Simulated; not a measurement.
CH7InN: results and run times by method

CH7InN (SMILES [CH3][InH][NH3+]) has 10 atoms, and is taken here with a charge of +1 and with spin multiplicity 3, which need not be its ground state. A run at the PBE0/def2-TZVPD level (193 basis functions) finished in 23 s, on 2 threads of an Arm Neoverse V1. Every run below took under a minute.

Neighbour distances include: In–N 2.42 Å, In–C 2.15 Å, In–H 1.71 Å, N–H 1.03 Å. Single point, run with an electronic-structure code. Settings: def2-TZVPD (193 functions); unrestricted; core potential. PBE0 took 23 s on 2 threads of an Arm Neoverse V1. Result: energy −286.71427 hartree.

Another geometry was used too. Neighbour distances include: In–N 2.44 Å, In–C 2.23 Å, In–H 1.74 Å, N–H 1.02 Å. Single point, computed with an electronic-structure code. Settings: def2-SVP (89 functions); unrestricted; no search from other starts; core potential. r²SCAN-D4 took 2.9 s on 2 threads of an Arm Neoverse V1. Result: energy −286.73586 hartree.

The PBE0/def2-TZVPD run was launched with:
    dft run input.yaml --threads 2 --pin off --max-ram 4350MiB --events-out events.jsonl --progress --plain --runs-dir runs

Times are wall-clock times, each measured once on a shared host, where other jobs can slow it. The program was a development build of December 2026, and later builds may differ in speed. Unless noted, its times include a search for a lower state from other starts. The results hold for the settings shown, and need not be converged.
